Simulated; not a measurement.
C5F5N: results and run times by method

C5F5N (SMILES Fc1nc(F)c(F)c(F)c1F) has 11 atoms, and is taken here as neutral and with spin multiplicity 1. A geometry optimisation at the B3LYP-D4/def2-TZVP level (341 basis functions) needed 2.6 min, on 4 threads of an Intel Xeon at 2.5 GHz (Skylake/Cascade Lake). Every run below took under five minutes.

Neighbour distances at the start: C–F 1.33 Å, C–N 1.32 Å, C–C 1.41 Å. Geometry optimisations, run with an electronic-structure code.

Method     Basis                      Energy (hartree)  Dipole (D)  Wall time  Hardware
PBE-D4     def2-SVP (154 functions)   −743.17013        1.12        20 s       4 threads, Intel Xeon at 2.5 GHz (Skylake/Cascade Lake)
r²SCAN-D4  def2-TZVP (341 functions)  −744.44987        1.07        2.3 min    4 threads, Intel Xeon at 2.5 GHz (Skylake/Cascade Lake)
HF         6-31G* (165 functions)     −740.92561        0.98        57 s       4 threads, Intel Xeon at 2.5 GHz (Skylake/Cascade Lake)
B3LYP-D4   def2-TZVP (341 functions)  −744.78692        1.02        2.6 min    4 threads, Intel Xeon at 2.5 GHz (Skylake/Cascade Lake)
PBE0-D4    def2-TZVP (341 functions)  −744.03461        1.06        60 s       4 threads, Intel Xeon Platinum 8488C (Sapphire Rapids)

No ratio to PBE-D4/def2-SVP is drawn for r²SCAN-D4/def2-TZVP, B3LYP-D4/def2-TZVP or PBE0-D4/def2-TZVP, since the runs differ in hardware or settings.

The B3LYP-D4/def2-TZVP run was launched with:
    dft run input.yaml --threads 4 --pin off --max-ram 10240MiB --backend cpu --events-out ev --progress --plain --runs-dir out

Each time is the wall time of a single run on a shared host, where other jobs can slow it. The program was a development build of December 2026, and later builds may differ in speed. Unless noted, its times include a search for a lower state from other starts. Results belong to these settings; their convergence is not shown here.
